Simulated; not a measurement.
# How long does CCSD(T) take for C6H6?

C6H6 (SMILES C#CC(C)C#C) has 12 atoms, and is taken here as neutral and with spin multiplicity 1. A run at the CCSD(T)/def2-SVP level (114 basis functions) finished in 17 s, on 2 threads of an Arm Neoverse V1. Every run below took under a minute.

Neighbour distances: C–C 1.21 to 1.55 Å, C–H 1.07 to 1.11 Å. Single points, computed with an electronic-structure code. Hardware for each run: 2 threads of an Arm Neoverse V1.
- MP2 (def2-TZVPP, 270 functions; 6 frozen orbitals): 8.7 s; energy −231.59402 hartree, correlation energy −0.94457 hartree
- CCSD(T) (def2-SVP, 114 functions; 6 frozen orbitals): 17 s; energy −231.25458 hartree, correlation energy −0.86144 hartree

No ratio is drawn from the two times, since the runs differ in settings.

Another geometry was used too. Neighbour distances: C–C 1.20 to 1.54 Å, C–H 1.05 to 1.10 Å. Single point, run with an electronic-structure code. Settings: def2-SVP (114 functions); no search from other starts. r²SCAN-D4 took 2.4 s on 2 threads of an Arm Neoverse V1. Result: energy −231.77563 hartree, HOMO–LUMO gap 6.75 eV.

The CCSD(T)/def2-SVP run was launched with `dft run input.yaml --threads 2 --pin off --max-ram 5220MiB --events-out events.jsonl --progress --plain --runs-dir runs`.

Times are wall-clock times, each measured once on a shared host, where other jobs can slow it. The program was a development build of December 2026, and later builds may differ in speed. Unless noted, its times include a search for a lower state from other starts. The results hold for the settings shown, and need not be converged.
